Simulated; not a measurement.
# C6H10O at 3 levels of theory: results, times and hardware

C6H10O (SMILES C=CCCCC=O) has 17 atoms, and is taken here as neutral and with spin multiplicity 1. A run at the CCSD(T)/def2-SVP level (148 basis functions) took 98 s, on 2 threads of an Intel Xeon at 2.5 GHz (Skylake/Cascade Lake).

Neighbour distances: C–O 1.20 Å, C–C 1.33 to 1.53 Å, C–H 1.09 to 1.12 Å. Single points, run with an electronic-structure code. Each run used 2 threads of an Intel Xeon at 2.5 GHz (Skylake/Cascade Lake).
- MP2 (def2-TZVPP, 357 functions; 7 frozen orbitals): 40 s; energy −309.21003 hartree, correlation energy −1.22657 hartree
- CCSD(T) (def2-SVP, 148 functions; 7 frozen orbitals): 98 s; energy −308.74558 hartree, correlation energy −1.10867 hartree

No ratio is drawn from the two times, since the runs differ in settings.

Another geometry was used too. Neighbour distances: C–O 1.20 Å, C–C 1.32 to 1.53 Å, C–H 1.08 to 1.11 Å. Single point, run with an electronic-structure code. Settings: def2-SVP (148 functions); no search from other starts. r²SCAN-D4 took 6.0 s on 2 threads of an Intel Xeon at 2.5 GHz (Skylake/Cascade Lake). Result: energy −309.43145 hartree, HOMO–LUMO gap 4.62 eV.

The CCSD(T)/def2-SVP run was launched with `dft run input.yaml --threads 2 --pin off --max-ram 5220MiB --events-out events.jsonl --progress --plain --runs-dir runs`.

Times are wall-clock times, each measured once on a host shared with other jobs, which makes it rough. The times of the program are those of a development build of December 2026. Unless noted, its times include a search for a lower state from other starts. Results belong to these settings; their convergence is not shown here.
